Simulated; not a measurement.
# What HF and r²SCAN cost for C5H6O3S

C5H6O3S (SMILES O=COC1=CCCS1=O) has 15 atoms, and is taken here as neutral and with spin multiplicity 1. A run at the r²SCAN-D4/def2-SVP level (160 basis functions) finished in 2.1 s, on 4 threads of an Arm Neoverse V2. Every run below took under ten seconds.

Neighbour distances include: S–O 1.46 Å, C–S 1.85 to 1.86 Å, C–O 1.20 to 1.37 Å, C–C 1.32 to 1.52 Å. Single points, run with an electronic-structure code. Hardware for each run: 4 threads of an Arm Neoverse V2.
- r²SCAN-D4 (def2-SVP, 160 functions; no search from other starts): 2.1 s; energy −817.23536 hartree
- HF (STO-3G, 55 functions): 0.24 s; energy −805.00329 hartree

No cost ratio is given, since the runs differ in settings.

The r²SCAN-D4/def2-SVP run was launched with `dft run input.yaml --threads 4 --pin off --max-ram 7830MiB --events-out events.jsonl --progress --plain --runs-dir runs`.

Times are wall-clock times, each measured once on a host shared with other jobs, which makes it rough. The program was a development build of December 2026, and later builds may differ in speed. Unless noted, its times include a search for a lower state from other starts. Results belong to these settings; their convergence is not shown here.
